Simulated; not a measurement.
# NaGa: results and run times by method

NaGa has 2 atoms, and is taken here as neutral and with spin multiplicity 3, which need not be its ground state. A run at the full CI/aug-cc-pVDZ level (63 basis functions) finished in 11 s, on 1 thread of an Arm Neoverse V1. Every run below took under five minutes.

Neighbour distances: Na–Ga 2.84 Å. Single points, run with an electronic-structure code. Each one ran with 1 thread of an Arm Neoverse V1.

| Method | Basis | Energy (hartree) | Correlation energy (hartree) | Dipole (D) | Wall time | Notes |
| --- | --- | --- | --- | --- | --- | --- |
| PBE | aug-cc-pVDZ (63 functions) | −2086.66611 | – | – | 12 s | unrestricted |
| revPBE | aug-cc-pVDZ (63 functions) | −2086.89551 | – | – | 13 s | unrestricted |
| r²SCAN | aug-cc-pVDZ (63 functions) | −2087.02626 | – | 4.54 | 32 s | unrestricted; also forces |
| HF | aug-cc-pVDZ (63 functions) | −2085.04937 | – | – | 4.4 s | unrestricted |
| B3LYP | aug-cc-pVDZ (63 functions) | −2087.13818 | – | – | 11 s | unrestricted |
| PBE0 | aug-cc-pVDZ (63 functions) | −2086.71795 | – | 4.42 | 12 s | unrestricted; also forces |
| ωB97M-V | aug-cc-pVDZ (63 functions) | −2086.94990 | – | 4.86 | 27 s | unrestricted; also forces |
| B2PLYP | aug-cc-pVDZ (63 functions) | −2086.53616 | – | – | 6.5 s | 19 frozen orbitals; unrestricted |
| MP2 | def2-mTZVP (50 functions) | −2085.11356 | −0.03773 | – | 2.9 s | 19 frozen orbitals; unrestricted; also forces |
| RPA@PBE | aug-cc-pVDZ (63 functions) | −2085.13601 | −0.10582 | – | 17 s | 19 frozen orbitals; unrestricted |
| CCSD(T) | aug-cc-pVDZ (63 functions) | −2085.10533 | −0.05596 | – | 23 s | 19 frozen orbitals; unrestricted; also forces |
| CCSDT | aug-cc-pVDZ (63 functions) | −2085.10574 | −0.05983 | – | 97 s | 19 frozen orbitals; restricted open-shell; also forces |
| CCSDT(Q) | aug-cc-pVDZ (63 functions) | −2085.10599 | −0.05662 | – | 33 s | 19 frozen orbitals; unrestricted |
| full CI | aug-cc-pVDZ (63 functions) | −2085.10580 | – | – | 11 s | 19 frozen orbitals; restricted open-shell |

No ratio to PBE/aug-cc-pVDZ is drawn for the higher levels, because of different settings or searches for a lower state. CCSDT(Q)/aug-cc-pVDZ lies 0.66 millihartree below CCSD(T)/aug-cc-pVDZ.

The full CI/aug-cc-pVDZ run was launched with `dft run in.yaml --threads 1 --pin off --events-out ev --progress --plain --max-ram 2393MiB`.

Each time is the wall time of a single run on a shared host, where other jobs can slow it. The program was a development build of December 2026, and later builds may differ in speed. Unless noted, its times include a search for a lower state from other starts. Results belong to these settings; their convergence is not shown here.
